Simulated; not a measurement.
# BaSe2: results and run times by method

BaSe2 has 3 atoms, and is taken here with a charge of −1 and with spin multiplicity 4, which need not be its ground state. A run at the CCSD(T)/def2-SVPD level (115 basis functions) finished in 28 s, on 4 threads of an Arm Neoverse N1, building on an earlier run. Every run below took under five minutes.

Neighbour distances: Ba–Se 2.97 Å. Single points, computed with an electronic-structure code. Settings: unrestricted; no search from other starts; core potential; started from an earlier run. Each one ran with 4 threads of an Arm Neoverse N1.

| Method | Basis | Energy (hartree) | Correlation energy (hartree) | Wall time | Notes |
| --- | --- | --- | --- | --- | --- |
| PBE-D4 | def2-TZVPD (154 functions) | −4827.98165 | – | 76 s |  |
| revPBE-D4 | def2-TZVPD (154 functions) | −4828.33148 | – | 16 s |  |
| B97M-V | def2-TZVPD (154 functions) | −4827.80856 | – | 69 s |  |
| r²SCAN-D4 | def2-TZVPD (154 functions) | −4828.66664 | – | 34 s |  |
| HF | def2-TZVPD (154 functions) | −4824.92316 | – | 5.5 s |  |
| BHLYP-D4 | def2-TZVPD (154 functions) | −4828.58749 | – | 25 s |  |
| PBE0-D4 | def2-TZVPD (154 functions) | −4828.11028 | – | 22 s |  |
| MP2 | def2-TZVPD (154 functions) | −4825.57228 | −0.64913 | 6.0 s | 18 frozen orbitals |
| RPA@PBE | def2-TZVPD (154 functions) | −4825.91156 | −1.12592 | 99 s | 18 frozen orbitals |
| CCSD(T) | def2-SVPD (115 functions) | −4824.89644 | −0.58732 | 28 s | 18 frozen orbitals |

No ratio to PBE-D4/def2-TZVPD is drawn for the higher levels, because of different settings or a start from an earlier run. The highest filled level lies above zero in at least one run, where the extra charge is then held only by the finite basis.

The CCSD(T)/def2-SVPD run was launched with `dft run in.yaml --threads 4 --pin off --events-out ev --progress --plain --max-ram 3916MiB`.

Times are wall-clock times, each measured once on a shared host, where other jobs can slow it. The program was a development build of December 2026, and later builds may differ in speed. The results hold for the settings shown, and need not be converged.
